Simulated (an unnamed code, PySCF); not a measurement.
# What r²SCAN and CCSD(T) cost for C5H8O2

C5H8O2 (SMILES COC1CC1C=O) has 15 atoms, and is taken here as neutral and with spin multiplicity 1. A run at the CCSD(T)/def2-SVP level (138 basis functions) took 71 s in the unnamed code, on 2 threads of an Intel Xeon at 2.5 GHz (Skylake/Cascade Lake).

Neighbour distances: C–O 1.21 to 1.41 Å, C–C 1.47 to 1.55 Å, C–H 1.09 to 1.12 Å. Single points, computed with the unnamed code. Each run used 2 threads of an Intel Xeon at 2.5 GHz (Skylake/Cascade Lake).

| Method | Basis | Energy (hartree) | Correlation energy (hartree) | Wall time | Notes |
| --- | --- | --- | --- | --- | --- |
| MP2 | def2-TZVPP (329 functions) | −345.09191 | −1.29293 | 37 s | 7 frozen orbitals |
| CCSD(T) | def2-SVP (138 functions) | −344.54018 | −1.13542 | 71 s | 7 frozen orbitals |

No cost ratio is given, since the runs differ in settings.

Another geometry was used too. Neighbour distances: C–O 1.21 to 1.40 Å, C–C 1.46 to 1.54 Å, C–H 1.03 to 1.18 Å. The geometry need not be a minimum. NMR calculation, computed with PySCF 2.14.0 (with in-house routines). Settings: pcSseg-1 (159 functions); density fitting; PBE0. Result: mean C shielding 111.7 ppm, mean H shielding 28.27 ppm, HOMO–LUMO gap 6.23 eV.

Another geometry was used too. Neighbour distances: C–O 1.20 to 1.41 Å, C–C 1.46 to 1.53 Å, C–H 1.08 to 1.11 Å. Single point, run with the unnamed code. Settings: def2-SVP (138 functions); no search from other starts. r²SCAN-D4 took 5.7 s on 2 threads of an Intel Xeon at 2.5 GHz (Skylake/Cascade Lake). Result: energy −345.28435 hartree, HOMO–LUMO gap 4.46 eV.

The CCSD(T)/def2-SVP run was launched with `dft run input.yaml --threads 2 --pin off --max-ram 5220MiB --events-out events.jsonl --progress --plain --runs-dir runs`.

Times are wall-clock times, each measured once on a host shared with other jobs, which makes it rough. The times of the unnamed code are those of a development build of December 2026. Unless noted, its times include a search for a lower state from other starts. The results hold for the settings shown, and need not be converged.
